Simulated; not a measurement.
# What HF and r²SCAN cost for CH4FInSi

CH4FInSi (SMILES C[SiH-][In+][F]) has 8 atoms, and is taken here as neutral and with spin multiplicity 1. A run at the r²SCAN-D4/def2-SVP level (92 basis functions) finished in 3.0 s, on 1 thread of an Intel Xeon Platinum 8259CL (Cascade Lake). Every run below took under ten seconds.

Neighbour distances include: In–Si 2.89 Å, In–F 2.11 Å, Si–C 1.92 Å, Si–H 1.50 Å. Single points, computed with an electronic-structure code. Each run used 1 thread of an Intel Xeon Platinum 8259CL (Cascade Lake).

| Method | Basis | Energy (hartree) | HOMO–LUMO gap (eV) | Wall time | Notes |
| --- | --- | --- | --- | --- | --- |
| r²SCAN-D4 | def2-SVP (92 functions) | −619.75951 | 2.43 | 3.0 s | no search from other starts; core potential |
| HF | STO-3G (50 functions) | −6106.14718 | – | 1.2 s |  |

No cost ratio is given, since the runs differ in settings.

The r²SCAN-D4/def2-SVP run was launched with `dft run input.yaml --threads 1 --pin off --max-ram 2610MiB --events-out events.jsonl --progress --plain --runs-dir runs`.

Times are wall-clock times, each measured once on a shared host, where other jobs can slow it. The times of the program are those of a development build of December 2026. Unless noted, its times include a search for a lower state from other starts. Results belong to these settings; their convergence is not shown here.
